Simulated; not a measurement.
# NaPmTe2: results and run times by method

The system is a crystal of composition NaPmTe2. A run at the r²SCAN+U level (4 atoms, 5×5×5 k mesh) finished in 87 s, on 4 threads of an Arm Neoverse N1.

Cell: 4 atoms, space group R-3m, edges of 8.548 Å, angles of 30.4°, 35.52 Å³ per atom. Single points with forces, stress and populations, computed with an electronic-structure code. Settings: plane waves to 600 eV with PAW; a 5×5×5 k mesh; spin-polarised.
- LDA+U (U = 4 eV on Pm): 15 s on 4 threads of an Arm Neoverse V2; no gap, pressure −0.6 GPa, net moment 4.00 μB
- r²SCAN+U (U = 4 eV on Pm): 87 s on 4 threads of an Arm Neoverse N1; gap 1.32 eV, pressure 2.0 GPa, net moment 4.00 μB

No ratio is drawn from the two times, since the runs differ in hardware.

The r²SCAN+U run was launched with `dft run input.yaml --threads 4 --pin off --max-ram 6144MiB --backend cpu --events-out ev --progress --plain --runs-dir out`.

Times are wall-clock times, each measured once on a shared host, where other jobs can slow it. The program was a development build of December 2026, and later builds may differ in speed. Gaps are read on the k mesh, which can miss the band edges. Some runs may not have reached the lowest state. Results belong to these settings; their convergence is not shown here.
